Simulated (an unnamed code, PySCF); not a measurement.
The cost of calculations on CH7N2

CH7N2 (SMILES C[NH2+]N) has 10 atoms, and is taken here with a charge of +1 and with spin multiplicity 1. A run at the CCSD(T)/def2-TZVP level (135 basis functions) needed 46 s in the unnamed code, on 1 thread of an AMD EPYC (Zen 3).

Neighbour distances: N–N 1.43 Å, C–N 1.50 Å, N–H 1.03 to 1.05 Å, C–H 1.10 to 1.11 Å. Single points, computed with the unnamed code. Each run used 1 thread of an AMD EPYC (Zen 3).

Method   Basis                       Energy (hartree)  Correlation energy (hartree)  HOMO–LUMO gap (eV)  Wall time  Notes
PBE0     def2-TZVPD (174 functions)  −151.41311        –                             8.79                11 s       also forces
CCSD(T)  def2-TZVP (135 functions)   −151.27122        −0.64325                      –                   46 s       3 frozen orbitals

No cost ratio is given, since the runs differ in settings.

Another geometry was used too. Neighbour distances: N–N 1.42 Å, C–N 1.49 Å, N–H 1.02 to 1.03 Å, C–H 1.10 Å. Single points, run with PySCF 2.14.0 (with in-house routines). Settings: density fitting. Hardware for each run: 1 thread of an Arm Neoverse V2.

Method        Basis                         Energy (hartree)  HOMO–LUMO gap (eV)
M06-L         def2-TZVPD (174 functions)    −151.56254        7.18
ωB97X-D3(BJ)  ma-def2-TZVP (147 functions)  −151.65623        13.01

The CCSD(T)/def2-TZVP run was launched with:
    dft run input.yaml --threads 1 --pin off --max-ram 2610MiB --events-out events.jsonl --progress --plain --runs-dir runs

Times are wall-clock times, each measured once on a shared host, where other jobs can slow it. The unnamed code was a development build of December 2026, and later builds may differ in speed. Unless noted, its times include a search for a lower state from other starts. The results hold for the settings shown, and need not be converged.
